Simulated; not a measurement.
# The cost of calculations on C5H6BrNSi

C5H6BrNSi (SMILES [SiH3]c1cccc(Br)n1) has 14 atoms, and is taken here as neutral and with spin multiplicity 1. A run at the CCSD(T)/def2-SVP level (164 basis functions) took 4.5 min, on 2 threads of an AMD EPYC (Zen 3). Every run below took under five minutes.

Neighbour distances include: C–Br 1.90 Å, Si–C 1.89 Å, C–N 1.31 to 1.35 Å, C–C 1.39 to 1.40 Å. Single points, computed with an electronic-structure code. Each run used 2 threads of an AMD EPYC (Zen 3).

| Method | Basis | Energy (hartree) | Correlation energy (hartree) | Wall time | Notes |
| --- | --- | --- | --- | --- | --- |
| MP2 | def2-TZVPP (360 functions) | −3110.09708 | −1.37909 | 75 s | 20 frozen orbitals |
| CCSD(T) | def2-SVP (164 functions) | −3109.25407 | −1.22732 | 4.5 min | 20 frozen orbitals |

No cost ratio is given, since the runs differ in settings.

Another geometry was used too. Neighbour distances include: C–Br 1.91 Å, Si–C 1.90 Å, C–N 1.31 to 1.33 Å, C–C 1.38 to 1.39 Å. Single point, run with an electronic-structure code. Settings: def2-SVP (164 functions); no search from other starts. r²SCAN-D4 took 11 s on 2 threads of an AMD EPYC (Zen 3). Result: energy −3111.76969 hartree, HOMO–LUMO gap 4.30 eV.

The CCSD(T)/def2-SVP run was launched with `dft run input.yaml --threads 2 --pin off --max-ram 5220MiB --events-out events.jsonl --progress --plain --runs-dir runs`.

Times are wall-clock times, each measured once on a shared host, where other jobs can slow it. The program was a development build of December 2026, and later builds may differ in speed. Unless noted, its times include a search for a lower state from other starts. The results hold for the settings shown, and need not be converged.
